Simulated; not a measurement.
# What HF and r²SCAN cost for ZnSiPH2

ZnSiPH2 (SMILES P[Si][Zn]) has 5 atoms, and is taken here as neutral and with spin multiplicity 2. A run at the r²SCAN-D4/def2-SVP level (77 basis functions) needed 6.6 s, on 1 thread of an Arm Neoverse V1. Every run below took under a minute.

Neighbour distances: Zn–Si 2.42 Å, Si–P 2.26 Å, P–H 1.39 Å. Single points, run with an electronic-structure code. Settings: unrestricted. Each run used 1 thread of an Arm Neoverse V1.

| Method | Basis | Energy (hartree) | Wall time | Notes |
| --- | --- | --- | --- | --- |
| r²SCAN-D4 | def2-SVP (77 functions) | −2410.84248 | 6.6 s | no search from other starts |
| HF | STO-3G (38 functions) | −2381.07151 | 19 s |  |

No cost ratio is given, since the runs differ in settings. ⟨S²⟩ of the unrestricted determinant reaches 2.25, against 0.75 for a pure spin state.

The r²SCAN-D4/def2-SVP run was launched with `dft run input.yaml --threads 1 --pin off --max-ram 2610MiB --events-out events.jsonl --progress --plain --runs-dir runs`.

Times are wall-clock times, each measured once on a shared host, where other jobs can slow it. The program was a development build of December 2026, and later builds may differ in speed. Unless noted, its times include a search for a lower state from other starts. Results belong to these settings; their convergence is not shown here.
